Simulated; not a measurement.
# Si2H2OCl at 4 levels of theory: results, times and hardware

Si2H2OCl (SMILES [SiH]O[SiH]Cl) has 6 atoms, and is taken here as neutral and with spin multiplicity 2. A run at the CCSD(T)/def2-SVP level (78 basis functions) took 29 s, on 1 thread of an Intel Xeon at 2.5 GHz (Skylake/Cascade Lake).

Neighbour distances: Si–Cl 2.10 Å, Si–O 1.68 to 1.70 Å, Si–H 1.51 to 1.56 Å. Single points, run with an electronic-structure code. Settings: unrestricted. Each one ran with 1 thread of an Intel Xeon at 2.5 GHz (Skylake/Cascade Lake).
- PBE0 (def2-TZVPD, 190 functions; also forces): 51 s; energy −1115.23040 hartree, dipole 0.79 D
- MP2 (def2-TZVPP, 185 functions; 16 frozen orbitals): 41 s; energy −1114.12113 hartree, correlation energy −0.60950 hartree
- CCSD(T) (def2-SVP, 78 functions; 16 frozen orbitals): 29 s; energy −1113.56763 hartree, correlation energy −0.52346 hartree

No ratio to PBE0/def2-TZVPD is drawn for MP2/def2-TZVPP or CCSD(T)/def2-SVP, since the runs differ in settings. ⟨S²⟩ of the unrestricted determinant reaches 1.01, against 0.75 for a pure spin state.

Another geometry was used too. Neighbour distances: Si–Cl 2.03 Å, Si–O 1.62 to 1.63 Å, Si–H 1.46 to 1.49 Å. Single point, run with an electronic-structure code. Settings: def2-SVP (78 functions); unrestricted; no search from other starts. r²SCAN-D4 took 9.7 s on 1 thread of an Intel Xeon at 2.5 GHz (Skylake/Cascade Lake). Result: energy −1115.12392 hartree.

The CCSD(T)/def2-SVP run was launched with `dft run input.yaml --threads 1 --pin off --max-ram 2610MiB --events-out events.jsonl --progress --plain --runs-dir runs`.

Each time is the wall time of a single run on a shared host, where other jobs can slow it. The times of the program are those of a development build of December 2026. Unless noted, its times include a search for a lower state from other starts. The results hold for the settings shown, and need not be converged.
